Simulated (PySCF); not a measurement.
# C5H8N2O at 3 levels of theory: results, times and hardware

C5H8N2O (SMILES CC(CC#N)NC=O) has 16 atoms, and is taken here as neutral and with spin multiplicity 1. An NMR calculation at the PBE0/pcSseg-1 level (176 basis functions) finished in 23 s in PySCF, on 1 thread of an Arm Neoverse V1.

Neighbour distances include: C–O 1.20 Å, C–N 1.14 to 1.45 Å, C–C 1.44 to 1.55 Å, N–H 1.01 Å. NMR calculations, run with PySCF 2.14.0 (with in-house routines). Settings: density fitting. Each one ran with 1 thread of an Arm Neoverse V1.
- OPBE (6-31G*, 128 functions): 24 s; mean C shielding 130.5 ppm, mean H shielding 29.08 ppm, HOMO–LUMO gap 5.54 eV
- revPBE (IGLO-II, 224 functions; also field gradients): 45 s; mean C shielding 113.7 ppm, mean H shielding 28.79 ppm, HOMO–LUMO gap 5.41 eV
- PBE0 (pcSseg-1, 176 functions; also field gradients): 23 s; mean C shielding 112.6 ppm, mean H shielding 28.33 ppm, HOMO–LUMO gap 8.17 eV

No ratio to OPBE/6-31G* is drawn for PBE0/pcSseg-1, since the runs differ in settings.

Times are wall-clock times, each measured once on a host shared with other jobs, which makes it rough. The results hold for the settings shown, and need not be converged.
